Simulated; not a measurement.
# SiAsH5 at 2 levels of theory: results, times and hardware

SiAsH5 has 7 atoms, and is taken here as neutral and with spin multiplicity 1. A run at the r²SCAN-D4/def2-SVP level (75 basis functions) needed 1.1 s, on 2 threads of an Arm Neoverse V1.

Neighbour distances: Si–As 2.36 Å, As–H 1.50 to 1.51 Å, Si–H 1.51 Å. No bond of normal length joins SiAsH3, H and H, which come within 0.80 Å. Single points, run with an electronic-structure code. Each one ran with 2 threads of an Arm Neoverse V1.
- r²SCAN-D4 (def2-SVP, 75 functions; no search from other starts): 1.1 s; energy −2527.86485 hartree
- HF (STO-3G, 32 functions): 0.12 s; energy −2497.67509 hartree

No ratio is drawn from the two times, since the runs differ in settings.

The r²SCAN-D4/def2-SVP run was launched with `dft run input.yaml --threads 2 --pin off --max-ram 4350MiB --events-out events.jsonl --progress --plain --runs-dir runs`.

Times are wall-clock times, each measured once on a shared host, where other jobs can slow it. The program was a development build of December 2026, and later builds may differ in speed. Unless noted, its times include a search for a lower state from other starts. The results hold for the settings shown, and need not be converged.
